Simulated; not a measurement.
# KCaF3: results and run times by method

The system is a crystal of composition KCaF3. A run at the r²SCAN level (20 atoms, 4×3×4 k mesh) finished in 49 s, on 1 thread of an AMD EPYC 9R45 (Zen 5). Every run below took under a minute.

Cell: 20 atoms, space group P2_1/m, edges of 6.225, 8.874 and 6.273 Å, angles of 90°, 90.4° and 90°, 17.32 Å³ per atom. Single points with forces and stress, computed with an electronic-structure code. Settings: no spin polarisation.

| Method | Basis | k mesh | Gap (eV) | Pressure (GPa) | Largest force (eV/Å) | Wall time | Hardware | Notes |
| --- | --- | --- | --- | --- | --- | --- | --- | --- |
| PBE | PAW, 420 eV | 4×2×4 | 6.60 | 0.0 | 0.061 | 15 s | 4 threads, Arm Neoverse V1 |  |
| r²SCAN | PAW, 500 eV | 4×3×4 | 7.36 | −2.2 | 0.071 | 49 s | 1 thread, AMD EPYC 9R45 (Zen 5) | also populations and field gradients |

No cost ratio is given, since the runs differ in hardware and settings.

The r²SCAN run was launched with `dft run input.yaml --threads 1 --pin off --max-ram 2560MiB --backend cpu --events-out ev --progress --plain --runs-dir out`.

Each time is the wall time of a single run on a shared host, where other jobs can slow it. The program was a development build of December 2026, and later builds may differ in speed. Gaps are read on the k mesh, which can miss the band edges. Results belong to these settings; their convergence is not shown here.
